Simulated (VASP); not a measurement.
# CuZn16S16: results and run times by method

The system is a supercell of composition CuZn16S16 with a charge of +1 per cell. A run at the HSE06 level (33 atoms, 1×1×1 shifted k mesh) needed 19 min in VASP, with 1 MPI rank on an Intel Xeon.

Cell: 33 atoms, edges of 9.429 Å, angles of 109.5°, 19.55 Å³ per atom. Single points with forces and stress, computed with VASP 6.6.1. Settings: a 1×1×1 shifted k mesh; no spin polarisation; symmetry off.
- PBE (plane waves to 400 eV with PAW (Cu, S, Zn)): 2.6 min with 1 MPI rank on an Intel Xeon Platinum 8375C (Ice Lake); largest force 0.023 eV/Å
- r²SCAN (plane waves to 440 eV with PAW (Cu, S, Zn); also fields on a grid): 14 min with 1 MPI rank on an AMD EPYC (Zen 5); largest force 0.075 eV/Å
- HSE06 (plane waves to 400 eV with PAW (Cu, S, Zn); PRECFOCK = Fast; also fields on a grid): 19 min with 1 MPI rank on an Intel Xeon; largest force 0.050 eV/Å

No ratio to PBE is drawn for r²SCAN or HSE06, since the runs differ in hardware and settings. The times of r²SCAN and HSE06 include a first step with PBE, which took 4.1 min and 3.5 min.

Each step of the HSE06 run was launched with `mpirun -np 1 vasp_std > vasp.out`.

Times are wall-clock times, each measured once on a host shared with other jobs, which makes it rough. The 1×1×1 mesh is coarse, and a denser one would cost more. Results belong to these settings; their convergence is not shown here.
